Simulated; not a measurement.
C5H9AlO at 2 levels of theory: results, times and hardware

C5H9AlO has 16 atoms, and is taken here as neutral and with spin multiplicity 3, which need not be its ground state. A run at the PBE0/def2-SVPD level (219 basis functions) finished in 5.4 min, on 2 threads of an Intel Xeon at 2.5 GHz (Skylake/Cascade Lake). Every run below took under ten minutes.

Neighbour distances include: Al–O 1.97 Å, Al–C 1.97 to 2.00 Å, C–O 1.43 to 1.50 Å, C–C 1.23 to 1.45 Å. Single point, run with an electronic-structure code. Settings: def2-SVPD (219 functions); unrestricted. PBE0 took 5.4 min on 2 threads of an Intel Xeon at 2.5 GHz (Skylake/Cascade Lake). Result: energy −512.62150 hartree.

Another geometry was used too. Neighbour distances include: Al–O 1.84 Å, Al–C 2.00 to 2.02 Å, C–O 1.40 to 1.49 Å, C–C 1.20 to 1.45 Å. Single point, run with an electronic-structure code. Settings: def2-SVP (147 functions); unrestricted; no search from other starts. r²SCAN-D4 took 20 s on 2 threads of an Intel Xeon at 2.5 GHz (Skylake/Cascade Lake). Result: energy −512.83646 hartree.

The PBE0/def2-SVPD run was launched with:
    dft run input.yaml --threads 2 --pin off --max-ram 5220MiB --events-out events.jsonl --progress --plain --runs-dir runs

Each time is the wall time of a single run on a host shared with other jobs, which makes it rough. The program was a development build of December 2026, and later builds may differ in speed. Unless noted, its times include a search for a lower state from other starts. The results hold for the settings shown, and need not be converged.
